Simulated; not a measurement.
# What PBE and CCSD(T) cost for C3H4S

C3H4S (SMILES C#CCS) has 8 atoms, and is taken here as neutral and with spin multiplicity 1. A run at the CCSD(T)/def2-QZVPP level (361 basis functions) finished in 15 s, on one NVIDIA H100 GPU and 2 threads of an AMD EPYC 7R13 (Zen 3). Every run below took under a minute.

Neighbour distances: C–S 1.83 Å, C–C 1.20 to 1.45 Å, S–H 1.34 Å, C–H 1.06 to 1.09 Å. Single points, computed with an electronic-structure code.

| Method | Basis | Energy (hartree) | Correlation energy (hartree) | HOMO–LUMO gap (eV) | Dipole (D) | Wall time | Hardware | Notes |
| --- | --- | --- | --- | --- | --- | --- | --- | --- |
| LDA | def2-TZVPP (191 functions) | −512.42535 | – | 4.81 | – | 2.4 s | 2 threads, AMD EPYC 7R13 (Zen 3) |  |
| BLYP-D4 | def2-TZVPP (191 functions) | −514.85542 | – | 4.90 | – | 2.3 s | 2 threads, AMD EPYC 7R13 (Zen 3) |  |
| B97M-V | def2-TZVPP (191 functions) | −514.79452 | – | 5.58 | – | 8.5 s | 2 threads, AMD EPYC 7R13 (Zen 3) |  |
| r²SCAN-D4 | def2-TZVPP (191 functions) | −514.79261 | – | 5.45 | 1.56 | 4.1 s | 2 threads, AMD EPYC 7R13 (Zen 3) | also forces |
| HSE06-D4 | def2-TZVPP (191 functions) | −514.59771 | – | 6.43 | – | 3.5 s | 2 threads, AMD EPYC 7R13 (Zen 3) |  |
| LC-ωPBE | def2-TZVPP (191 functions) | −514.69094 | – | 12.33 | – | 2.3 s | 2 threads, AMD EPYC 7R13 (Zen 3) |  |
| PBE0-D4 | def2-TZVPP (191 functions) | −514.61236 | – | 7.22 | – | 5.0 s | 2 threads, AMD EPYC 7R13 (Zen 3) |  |
| PBE-QIDH | def2-TZVPP (191 functions) | −514.50292 | – | – | – | 5.5 s | 2 threads, AMD EPYC 7R13 (Zen 3) | 8 frozen orbitals |
| RPA@PBE | def2-TZVPP (191 functions) | −514.47469 | −1.06779 | – | – | 4.6 s | 2 threads, AMD EPYC 7R13 (Zen 3) | 8 frozen orbitals |
| CCSD(T) | def2-TZVPP (191 functions) | −514.16284 | −0.71683 | – | – | 13 s | 1 × NVIDIA H100 + 2 threads, AMD EPYC 7R13 (Zen 3) | 8 frozen orbitals |
| CCSD(T) | def2-QZVPP (361 functions) | −514.22055 | −0.75822 | – | – | 15 s | 1 × NVIDIA H100 + 2 threads, AMD EPYC 7R13 (Zen 3) | 8 frozen orbitals |

No ratio to LDA/def2-TZVPP is drawn for the higher levels, because of different hardware or settings or possibly different loads on the hosts. A busy host probably lengthened several of these runs.

Neighbour distances: C–S 1.83 Å, C–C 1.20 to 1.45 Å, S–H 1.34 Å, C–H 1.06 to 1.09 Å. Single points, run with an electronic-structure code. Settings: cc-pVDZ (80 functions). Each one ran with 1 thread of an Intel Xeon Platinum 8488C (Sapphire Rapids).

| Method | Energy (hartree) | Correlation energy (hartree) | HOMO–LUMO gap (eV) | Wall time | Notes |
| --- | --- | --- | --- | --- | --- |
| PBE | −514.50841 | – | 5.06 | 3.6 s |  |
| HF | −513.39691 | – | 13.91 | 3.3 s |  |
| MP2 | −513.92093 | −0.52402 | – | 3.6 s | 8 frozen orbitals |

On like hardware and at like settings, MP2 took about as long as PBE.

Neighbour distances at the start: C–S 1.86 Å, C–C 1.22 to 1.45 Å, S–H 1.36 Å, C–H 1.08 to 1.11 Å. Geometry optimisations, run with an electronic-structure code. Settings: def2-TZVP (154 functions).

| Method | Energy (hartree) | Dipole (D) | Wall time | Hardware |
| --- | --- | --- | --- | --- |
| r²SCAN-D4 | −514.79074 | 1.59 | 58 s | 1 thread, Arm Neoverse V1 |
| PBE0-D4 | −514.61065 | 1.55 | 29 s | 2 threads, AMD EPYC 7R13 (Zen 3) |

No ratio is drawn from the two times, since the runs differ in hardware and settings.

The CCSD(T)/def2-QZVPP run was launched with `dft run in.yaml --threads 2 --pin off --events-out ev --progress --plain --max-ram 32768MiB --backend cuda --devices 0, --max-vram 18GiB`.

Times are wall-clock times, each measured once on a shared host, where other jobs can slow it. Other jobs may have used the GPU too. The times of the program are those of a development build of December 2026. Unless noted, its times include a search for a lower state from other starts. Results belong to these settings; their convergence is not shown here.
